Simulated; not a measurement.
# Timings for C7H7NO: r²SCAN, CCSD(T) and more

C7H7NO (SMILES C#CC1COC(C#N)C1) has 16 atoms, and is taken here as neutral and with spin multiplicity 1. A run at the CCSD(T)/def2-SVP level (161 basis functions) finished in 34 s, on 2 threads of an Intel Xeon 6975P-C (Granite Rapids). Every run below took under a minute.

Neighbour distances: C–O 1.42 Å, C–N 1.16 Å, C–C 1.21 to 1.56 Å, C–H 1.07 to 1.11 Å. Single points, run with an electronic-structure code. Each one ran with 2 threads of an Intel Xeon 6975P-C (Granite Rapids).

| Method | Basis | Energy (hartree) | Correlation energy (hartree) | Wall time | Notes |
| --- | --- | --- | --- | --- | --- |
| MP2 | def2-TZVPP (377 functions) | −400.05116 | −1.53030 | 15 s | 9 frozen orbitals |
| CCSD(T) | def2-SVP (161 functions) | −399.42445 | −1.35714 | 34 s | 9 frozen orbitals |

No ratio is drawn from the two times, since the runs differ in settings.

Another geometry was used too. Neighbour distances: C–O 1.41 to 1.42 Å, C–N 1.14 Å, C–C 1.20 to 1.55 Å, C–H 1.05 to 1.10 Å. Single point, computed with an electronic-structure code. Settings: def2-SVP (161 functions); no search from other starts. r²SCAN-D4 took 2.1 s on 2 threads of an Intel Xeon 6975P-C (Granite Rapids). Result: energy −400.29248 hartree, HOMO–LUMO gap 6.36 eV.

The CCSD(T)/def2-SVP run was launched with `dft run input.yaml --threads 2 --pin off --max-ram 5220MiB --events-out events.jsonl --progress --plain --runs-dir runs`.

Times are wall-clock times, each measured once on a host shared with other jobs, which makes it rough. The times of the program are those of a development build of December 2026. Unless noted, its times include a search for a lower state from other starts. The results hold for the settings shown, and need not be converged.
